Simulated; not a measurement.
C4H4BrF at 2 levels of theory: results, times and hardware

C4H4BrF (SMILES C=CC(F)=CBr) has 10 atoms, and is taken here as neutral and with spin multiplicity 3, which need not be its ground state. A run at the PBE0/def2-SVPD level (176 basis functions) finished in 14 s, on 2 threads of an Intel Xeon at 2.7 GHz. Every run below took under a minute.

Neighbour distances: C–Br 1.88 Å, C–F 1.34 Å, C–C 1.34 to 1.45 Å, C–H 1.09 Å. Single point, computed with an electronic-structure code. Settings: def2-SVPD (176 functions); unrestricted. PBE0 took 14 s on 2 threads of an Intel Xeon at 2.7 GHz. Result: energy −2827.60788 hartree.

Another geometry was used too. Neighbour distances: C–Br 1.88 Å, C–F 1.35 Å, C–C 1.33 to 1.45 Å, C–H 1.08 Å. Single point, run with an electronic-structure code. Settings: def2-SVP (122 functions); unrestricted; no search from other starts. r²SCAN-D4 took 4.2 s on 2 threads of an Intel Xeon at 2.7 GHz. Result: energy −2828.02845 hartree.

The PBE0/def2-SVPD run was launched with:
    dft run input.yaml --threads 2 --pin off --max-ram 4350MiB --events-out events.jsonl --progress --plain --runs-dir runs

Each time is the wall time of a single run on a shared host, where other jobs can slow it. The times of the program are those of a development build of December 2026. Unless noted, its times include a search for a lower state from other starts. The results hold for the settings shown, and need not be converged.
